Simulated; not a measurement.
# What PBE and r²SCAN cost for CoO2

The system is a crystal of composition CoO2. A run at the r²SCAN+U level (6 atoms, 5×5×8 k mesh) finished in 4.7 min, on 1 thread of an Arm Neoverse V1, building on an earlier run. Every run below took under five minutes.

Starting cell: 6 atoms, space group P4_2/mnm, edges of 4.387, 4.387 and 2.884 Å, angles of 90°, 9.25 Å³ per atom. Relaxation of the atoms, run with an electronic-structure code. Further output: DOS, Bader charges, populations and fields on a grid. Settings: plane waves to 420 eV with PAW; a 5×5×8 k mesh; spin-polarised; started from an earlier run. PBE took 26 s on 2 threads of an AMD EPYC 9R14 (Zen 4). Result: no gap, net moment 2.28 μB.

Another cell: 6 atoms, space group P4_2/mnm, edges of 4.434, 4.434 and 2.915 Å, angles of 90°, 9.55 Å³ per atom. Single point with forces, stress, bands on a path, DOS, Bader charges, populations and fields on a grid, computed with an electronic-structure code. Settings: plane waves to 500 eV with PAW; a 5×5×8 k mesh; spin-polarised; symmetry off; started from an earlier run. r²SCAN+U (U = 6.62 eV on Co) took 4.7 min on 1 thread of an Arm Neoverse V1. Result: no gap, pressure 9.2 GPa, net moment 2.00 μB.

The r²SCAN+U run was launched with `dft run input.yaml --threads 1 --pin off --max-ram 2560MiB --backend cpu --events-out ev --progress --plain --runs-dir out`.

Each time is the wall time of a single run on a shared host, where other jobs can slow it. The program was a development build of December 2026, and later builds may differ in speed. Results belong to these settings; their convergence is not shown here.
